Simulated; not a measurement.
# C2H5F3NNb at 3 levels of theory: results, times and hardware

C2H5F3NNb has 12 atoms, and is taken here with a charge of −1 and with spin multiplicity 2. A run at the PBE0-D4/def2-TZVPD level (316 basis functions) finished in 38 s, on 4 threads of an Arm Neoverse V2.

Neighbour distances include: Nb–F 1.89 Å, Nb–N 1.75 Å, C–N 1.43 Å, C–C 1.53 Å. Single points, computed with an electronic-structure code. Settings: def2-TZVPD (316 functions); unrestricted; no search from other starts; core potential. Each one ran with 4 threads of an Arm Neoverse V2.

| Method | Energy (hartree) | Wall time | Notes |
| --- | --- | --- | --- |
| PBE-D4 | −490.50421 | 20 s | started from an earlier run |
| r²SCAN-D4 | −490.75005 | 46 s | started from an earlier run |
| PBE0-D4 | −490.45767 | 38 s |  |

No ratio to PBE-D4 is drawn for r²SCAN-D4 or PBE0-D4, because of different settings or a start from an earlier run. The highest filled level lies above zero in at least one run, where the extra charge is then held only by the finite basis.

The PBE0-D4 run was launched with `dft run in.yaml --threads 4 --pin off --events-out ev --progress --plain --max-ram 8704MiB`.

Times are wall-clock times, each measured once on a shared host, where other jobs can slow it. The program was a development build of December 2026, and later builds may differ in speed. Results belong to these settings; their convergence is not shown here.
